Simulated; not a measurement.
# Timings for CH8ClFSi3: r²SCAN, CCSD(T) and more

CH8ClFSi3 (SMILES F[SiH2]C([SiH3])([SiH3])Cl) has 14 atoms, and is taken here as neutral and with spin multiplicity 1. A run at the CCSD(T)/def2-SVP level (140 basis functions) finished in 8.1 s, on 4 threads of an Intel Xeon Platinum 8375C (Ice Lake). Every run below took under ten seconds.

Neighbour distances: C–Cl 1.85 Å, Si–F 1.64 Å, Si–C 1.89 to 1.91 Å, Si–H 1.50 Å. Single points, run with an electronic-structure code. Each one ran with 4 threads of an Intel Xeon Platinum 8375C (Ice Lake).
- MP2 (def2-TZVPP, 342 functions; 22 frozen orbitals): 6.3 s; energy −1469.42027 hartree, correlation energy −0.99185 hartree
- CCSD(T) (def2-SVP, 140 functions; 22 frozen orbitals): 8.1 s; energy −1468.64727 hartree, correlation energy −0.86117 hartree

No cost ratio is given, since the runs differ in settings.

Another geometry was used too. Neighbour distances: C–Cl 1.82 Å, Si–F 1.61 Å, Si–C 1.90 to 1.91 Å, Si–H 1.45 to 1.46 Å. Single point, run with an electronic-structure code. Settings: def2-SVP (140 functions); no search from other starts. r²SCAN-D4 took 1.2 s on 4 threads of an Intel Xeon Platinum 8375C (Ice Lake). Result: energy −1470.78545 hartree.

The CCSD(T)/def2-SVP run was launched with `dft run input.yaml --threads 4 --pin off --max-ram 7830MiB --events-out events.jsonl --progress --plain --runs-dir runs`.

Times are wall-clock times, each measured once on a host shared with other jobs, which makes it rough. The program was a development build of December 2026, and later builds may differ in speed. Unless noted, its times include a search for a lower state from other starts. The results hold for the settings shown, and need not be converged.
